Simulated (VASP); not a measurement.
The cost of calculations on CdS5

The system is a crystal of composition CdS5. A run at the r²SCAN level (6 atoms, 8×8×8 k mesh) finished in 6.8 min in VASP, with 1 MPI rank on an Intel Xeon Platinum 8481C (Sapphire Rapids).

Cell: 6 atoms, space group F-43m, edges of 5.386 Å, angles of 60°, 18.41 Å³ per atom. Single points with forces and stress, run with VASP 6.6.1. Settings: an 8×8×8 k mesh; no spin polarisation.

Method  Basis                Gap (eV)  Pressure (GPa)  Largest force (eV/Å)  Wall time  Hardware                                                 Notes
PBE     PAW (Cd, S), 520 eV  none      0.0             0.044                 37 s       1 MPI rank, Intel Xeon 6975P-C (Granite Rapids)
r²SCAN  PAW (Cd, S), 550 eV  none      −0.5            0.075                 6.8 min    1 MPI rank, Intel Xeon Platinum 8481C (Sapphire Rapids)  also fields on a grid

No cost ratio is given, since the runs differ in hardware and settings. The time of r²SCAN includes a first step with PBE, which took 1.7 min.

Each step of the r²SCAN run was launched with:
    mpirun -np 1 vasp_std > vasp.out

Each time is the wall time of a single run on a host shared with other jobs, which makes it rough. The results hold for the settings shown, and need not be converged.
